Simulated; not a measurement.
# Si54Cl: results and run times by method

The system is a supercell of composition Si54Cl. A run at the HSE06 level (55 atoms, 1×1×1 shifted k mesh) needed 2.3 min, on 8 threads of an Intel Xeon Platinum 8488C (Sapphire Rapids), building on an earlier run. Every run below took under five minutes.

Cell: 55 atoms, edges of 11.603 Å, angles of 60°, 20.08 Å³ per atom. Single points with forces, run with an electronic-structure code. Settings: spin-polarised; total moment held. Each run used 8 threads of an Intel Xeon Platinum 8488C (Sapphire Rapids).
- PBE (plane waves to 420 eV with PAW (an earlier set); 2×2×2 shifted mesh; started from an earlier run; also populations, field gradients and analysis of states): 20 s; gap 0.02 eV, largest force 0.004 eV/Å, net moment 1.00 μB
- r²SCAN (plane waves to 500 eV with PAW (an earlier set); 2×2×2 shifted mesh): 1.7 min; gap 0.02 eV, largest force 0.107 eV/Å, net moment 1.00 μB
- HSE06 (plane waves to 420 eV with PAW (an earlier set); 1×1×1 shifted mesh; started from an earlier run; also populations, field gradients and analysis of states): 2.3 min; largest force 0.314 eV/Å

No ratio to PBE is drawn for r²SCAN or HSE06, since the runs differ in settings. At one k point in this cell, the results of HSE06 may be off.

The HSE06 run was launched with `dft run input.yaml --threads 8 --pin off --max-ram 18841MiB --backend cpu --events-out ev --progress --plain --runs-dir out`.

Times are wall-clock times, each measured once on a shared host, where other jobs can slow it. The program was a development build of December 2026, and later builds may differ in speed. With spin, its times can include a search for a lower state. Gaps lie between the cell's highest filled and lowest empty level on the k mesh. The results hold for the settings shown, and need not be converged.
